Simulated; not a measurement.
Mg2Al5 at 8 levels of theory: results, times and hardware

Mg2Al5 has 7 atoms, and is taken here with a charge of +1 and with spin multiplicity 1. A run at the CCSD(T)/def2-TZVP level (249 basis functions) needed 1.9 min, on 4 threads of an Intel Xeon 6975P-C (Granite Rapids), building on an earlier run. Every run below took under five minutes.

Neighbour distances: Al–Al 2.50 to 2.88 Å, Mg–Al 2.72 to 2.83 Å. Single points, computed with an electronic-structure code. Settings: no search from other starts. Each run used 4 threads of an Intel Xeon 6975P-C (Granite Rapids).

Method     Basis                      Energy (hartree)  Correlation energy (hartree)  HOMO–LUMO gap (eV)  Wall time  Notes
PBE-D4     def2-TZVP (249 functions)  −1611.24788       –                             0.76                2.6 s      started from an earlier run; also forces
r²SCAN-D4  def2-TZVP (249 functions)  −1611.94317       –                             0.91                4.1 s      started from an earlier run
HF         STO-3G (63 functions)      −1588.78108       –                             5.67                0.25 s
BHLYP-D4   def2-TZVP (249 functions)  −1612.10206       –                             3.13                5.5 s      started from an earlier run
LC-ωPBE    def2-TZVP (249 functions)  −1611.45331       –                             5.40                3.6 s      started from an earlier run
PBE0-D4    def2-TZVP (249 functions)  −1611.36887       –                             1.96                4.2 s      started from an earlier run
RPA@PBE    def2-TZVP (249 functions)  −1609.74914       −1.26891                      –                   4.7 s      27 frozen orbitals; started from an earlier run
CCSD(T)    def2-TZVP (249 functions)  −1609.41294       −0.86585                      –                   1.9 min    27 frozen orbitals; started from an earlier run

No ratio to PBE-D4/def2-TZVP is drawn for the higher levels, since the runs differ in settings.

The CCSD(T)/def2-TZVP run was launched with:
    dft run in.yaml --threads 4 --pin off --events-out ev --progress --plain --max-ram 4787MiB

Times are wall-clock times, each measured once on a shared host, where other jobs can slow it. The times of the program are those of a development build of December 2026. The results hold for the settings shown, and need not be converged.
